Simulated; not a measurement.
# How long does B2PLYP take for C2H6ClNZn?

C2H6ClNZn has 11 atoms, and is taken here with a charge of −1 and with spin multiplicity 2. A run at the B2PLYP/cc-pVTZ-DK level (276 basis functions) finished in 18 s, on 8 threads of an Arm Neoverse V2. Every run below took under a minute.

Neighbour distances: Zn–Cl 2.10 Å, Zn–N 1.81 Å, C–N 1.44 Å, C–H 1.10 to 1.11 Å. Single point, run with an electronic-structure code. Settings: def2-SVPD (169 functions); unrestricted; no search from other starts. PBE0 took 7.5 s on 2 threads of an Arm Neoverse V2. Result: energy −2373.16991 hartree.

Another geometry was used too. Neighbour distances: Zn–Cl 2.09 Å, Zn–N 1.80 Å, C–N 1.44 Å, C–H 1.09 to 1.10 Å. Single point, computed with an electronic-structure code. Settings: cc-pVTZ-DK (276 functions); unrestricted; density fitting. B2PLYP (13 frozen orbitals) took 18 s on 8 threads of an Arm Neoverse V2. Result: energy −2391.84304 hartree.

The B2PLYP/cc-pVTZ-DK run was launched with `dft run in.yaml --threads 8 --pin off --events-out ev --progress --plain --max-ram 18278MiB`.

Times are wall-clock times, each measured once on a shared host, where other jobs can slow it. The times of the program are those of a development build of December 2026. Unless noted, its times include a search for a lower state from other starts. The results hold for the settings shown, and need not be converged.
